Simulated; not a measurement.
Timings for Sn3O2: PBE and r²SCAN

The system is a crystal of composition Sn3O2. A run at the r²SCAN level (10 atoms, 8×8×2 k mesh) finished in 54 s, on 1 thread of an Arm Neoverse V2. Every run below took under a minute.

Cell: 10 atoms, space group P4/nmm, edges of 3.786, 3.786 and 14.807 Å, angles of 90°, 21.23 Å³ per atom. Single points with forces and stress, run with an electronic-structure code. Settings: no spin polarisation. Hardware for each run: 1 thread of an Arm Neoverse V2.

Method  Basis        k mesh  Gap (eV)  Pressure (GPa)  Largest force (eV/Å)  Wall time
PBE     PAW, 420 eV  6×6×2   none      −0.3            0.355                 16 s
r²SCAN  PAW, 500 eV  8×8×2   none      −3.0            0.599                 54 s

No ratio is drawn from the two times, since the runs differ in settings.

The r²SCAN run was launched with:
    dft run input.yaml --threads 1 --pin off --max-ram 2560MiB --backend cpu --events-out ev --progress --plain --runs-dir out

Times are wall-clock times, each measured once on a shared host, where other jobs can slow it. The program was a development build of December 2026, and later builds may differ in speed. The results hold for the settings shown, and need not be converged.
